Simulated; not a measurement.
# The cost of calculations on Ca3InAs3

The system is a periodic cell of composition Ca3InAs3. A relaxation of cell and atoms at the r²SCAN level (28 atoms, 4×6×2 k mesh) took 9.7 min, on 8 threads of an Arm Neoverse V1.

Starting cell: 28 atoms, space group Pnma, edges of 12.393, 4.292 and 13.875 Å, angles of 90°, 26.36 Å³ per atom. Relaxations of cell and atoms, run with an electronic-structure code. Settings: a 4×6×2 k mesh; no spin polarisation. Each one ran with 8 threads of an Arm Neoverse V1.
- PBE-D3(BJ) (plane waves to 420 eV with PAW): 7.5 min; relaxed volume 25.04 Å³/atom, gap 0.70 eV
- PBEsol (plane waves to 420 eV with PAW): 6.5 min; relaxed volume 25.14 Å³/atom, gap 0.66 eV
- r²SCAN (plane waves to 500 eV with PAW): 9.7 min; relaxed volume 25.94 Å³/atom, gap 1.13 eV

No ratio to PBE-D3(BJ) is drawn for r²SCAN, since the runs differ in settings.

The r²SCAN run was launched with `dft run input.yaml --threads 8 --pin off --max-ram 22528MiB --backend cpu --events-out ev --progress --plain --runs-dir out`.

Each time is the wall time of a single run on a host shared with other jobs, which makes it rough. The program was a development build of December 2026, and later builds may differ in speed. Gaps are read on the k mesh, which can miss the band edges. The results hold for the settings shown, and need not be converged.
